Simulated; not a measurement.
The cost of calculations on CH7AlSi

CH7AlSi has 10 atoms, and is taken here with a charge of +1 and with spin multiplicity 2. A run at the CCSD(T)/def2-TZVPP level (213 basis functions) took 13 min, on 2 threads of an Intel Xeon Platinum 8259CL (Cascade Lake).

Neighbour distances include: Al–Si 2.46 Å, Si–C 1.89 Å, Si–H 1.49 Å, Al–H 1.59 Å. Single points, run with an electronic-structure code. Settings: def2-TZVPP (213 functions); unrestricted.

Method     Energy (hartree)  Correlation energy (hartree)  Wall time  Hardware                                              Notes
PBE-D4     −573.56182        –                             9.0 s      2 threads, Arm Neoverse V1
r²SCAN-D4  −573.82823        –                             18 s       2 threads, Arm Neoverse V1
B3LYP-D4   −573.97145        –                             9.0 s      2 threads, Arm Neoverse V1
PBE0-D4    −573.62079        –                             9.5 s      2 threads, Arm Neoverse V1
ωB97M-V    −573.81964        –                             25 s       2 threads, Arm Neoverse V1
B2PLYP     −573.62162        –                             18 s       2 threads, Arm Neoverse V1                            11 frozen orbitals
MP2        −572.85511        −0.36219                      7.5 s      2 threads, Arm Neoverse V1                            11 frozen orbitals
CCSD(T)    −572.92315        −0.43023                      13 min     2 threads, Intel Xeon Platinum 8259CL (Cascade Lake)  11 frozen orbitals

No ratio to PBE-D4 is drawn for the higher levels, because of different hardware or settings or searches for a lower state. MP2 gives 84 % of the correlation energy of CCSD(T).

The CCSD(T) run was launched with:
    dft run in.yaml --threads 2 --pin off --events-out ev --progress --plain --max-ram 4352MiB

Times are wall-clock times, each measured once on a host shared with other jobs, which makes it rough. The program was a development build of December 2026, and later builds may differ in speed. Unless noted, its times include a search for a lower state from other starts. The results hold for the settings shown, and need not be converged.
